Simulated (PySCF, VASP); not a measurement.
# The cost of calculations on SOF2

The system is SOF2 in a periodic box. A run at the G₀W₀@PBE0 level (4 atoms, 1×1×1 k mesh) needed 13 s in PySCF, on 2 threads of an Intel Xeon at 2.7 GHz, building on an earlier run.

Cell: 4 atoms, edges of 12.000, 11.000 and 12.000 Å, angles of 90°. Single points, computed with PySCF 2.14.0. Settings: Gaussian basis def2-svp (all-electron); a 1×1×1 k mesh; no spin polarisation; integrals read from an earlier run. Hardware for each run: 2 threads of an Intel Xeon at 2.7 GHz.

| Method | Gap (eV) | Correlation energy (eV/atom) | Wall time | Notes |
| --- | --- | --- | --- | --- |
| RPA@PBE | – | −6.895 | 18 s | 8 frozen bands; time includes a second solve with a finite-size correction |
| G₀W₀@PBE0 | 14.30 | – | 13 s | 8 frozen bands |

No ratio is drawn from the two times, because of a start from an earlier run. The 14.30 eV of G₀W₀@PBE0 is a quasiparticle gap; its starting point has 8.67 eV.

Cell: 4 atoms, edges of 12.000, 11.000 and 12.000 Å, angles of 90°. Its atoms' positions may differ from those above. Single point with forces, computed with VASP 6.6.1. Settings: plane waves to 600 eV with PAW (F, O, S); a 1×1×1 k mesh; no spin polarisation. revPBE result: gap 5.74 eV, largest force 1.283 eV/Å.

The forces show that the atoms are well away from equilibrium.

The G₀W₀@PBE0 run was launched with `OMP_NUM_THREADS=2 python -u run.py > log`.

Each time is the wall time of a single run on a shared host, where other jobs can slow it. Gaps lie between the cell's highest filled and lowest empty level on the k mesh. Results belong to these settings; their convergence is not shown here.
